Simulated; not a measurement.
# The cost of calculations on Ga48N49

The system is a supercell of composition Ga48N49 with a charge of +1 per cell. A run at the HSE06 level (97 atoms, 1×1×1 k mesh) took 2.0 min, on one NVIDIA H100 GPU and 4 threads of an AMD EPYC 7R13 (Zen 3).

Cell: 97 atoms, edges of 9.548, 11.025 and 10.371 Å, angles of 90°, 11.26 Å³ per atom. Single points with forces, populations and analysis of states, run with an electronic-structure code. Settings: spin-polarised. Each run used one NVIDIA H100 GPU and 4 threads of an AMD EPYC 7R13 (Zen 3).

| Method | Basis | k mesh | Gap (eV) | Largest force (eV/Å) | Net moment (μB) | Wall time | Notes |
| --- | --- | --- | --- | --- | --- | --- | --- |
| LDA | PAW, 420 eV | 1×1×1 shifted | 0.92 | 0.394 | 2.00 | 11 s | symmetry off |
| PBE | PAW, 420 eV | 1×1×1 shifted | 1.14 | 0.104 | 2.00 | 12 s | symmetry off |
| r²SCAN | PAW, 500 eV | 1×1×1 shifted | 1.80 | 0.052 | 2.00 | 20 s | symmetry off |
| HSE06 | PAW, 420 eV | 1×1×1 | 2.83 | 0.799 | 2.00 | 2.0 min |  |
| PBE0 | PAW, 420 eV | 1×1×1 shifted | 3.67 | 0.725 | 2.00 | 2.8 min | symmetry off |

No ratio to PBE is drawn for r²SCAN, HSE06 or PBE0, because of different settings or searches for a lower state. The gap is 2.53 eV wider with PBE0 than with PBE.

The HSE06 run was launched with `dft run in.yaml --threads 4 --pin off --max-ram 42750MiB --runs-dir r --events-out ev --progress --plain --backend cuda --devices 0, --max-vram 37GiB`.

Each time is the wall time of a single run on a shared host, where other jobs can slow it. Other jobs may have used the GPU too. The program was a development build of December 2026, and later builds may differ in speed. With spin, its times can include a search for a lower state. Gaps lie between the cell's highest filled and lowest empty level on the k mesh. Results belong to these settings; their convergence is not shown here.
